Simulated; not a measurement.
# CH2BLiMg: results and run times by method

CH2BLiMg has 6 atoms, and is taken here as neutral and with spin multiplicity 1. A run at the r²SCAN-D4/def2-SVP level (65 basis functions) took 3.9 s, on 1 thread of an Intel Xeon at 2.5 GHz (Skylake/Cascade Lake). Every run below took under ten seconds.

Neighbour distances include: Mg–B 2.13 Å, B–C 1.40 Å, Li–C 1.90 Å, C–H 1.10 Å. Single points, computed with an electronic-structure code. Each run used 1 thread of an Intel Xeon at 2.5 GHz (Skylake/Cascade Lake).

| Method | Basis | Energy (hartree) | Wall time | Notes |
| --- | --- | --- | --- | --- |
| r²SCAN-D4 | def2-SVP (65 functions) | −271.46466 | 3.9 s | no search from other starts |
| HF | STO-3G (26 functions) | −267.21626 | 0.99 s |  |

No ratio is drawn from the two times, since the runs differ in settings.

The r²SCAN-D4/def2-SVP run was launched with `dft run input.yaml --threads 1 --pin off --max-ram 2610MiB --events-out events.jsonl --progress --plain --runs-dir runs`.

Times are wall-clock times, each measured once on a shared host, where other jobs can slow it. The program was a development build of December 2026, and later builds may differ in speed. Unless noted, its times include a search for a lower state from other starts. The results hold for the settings shown, and need not be converged.
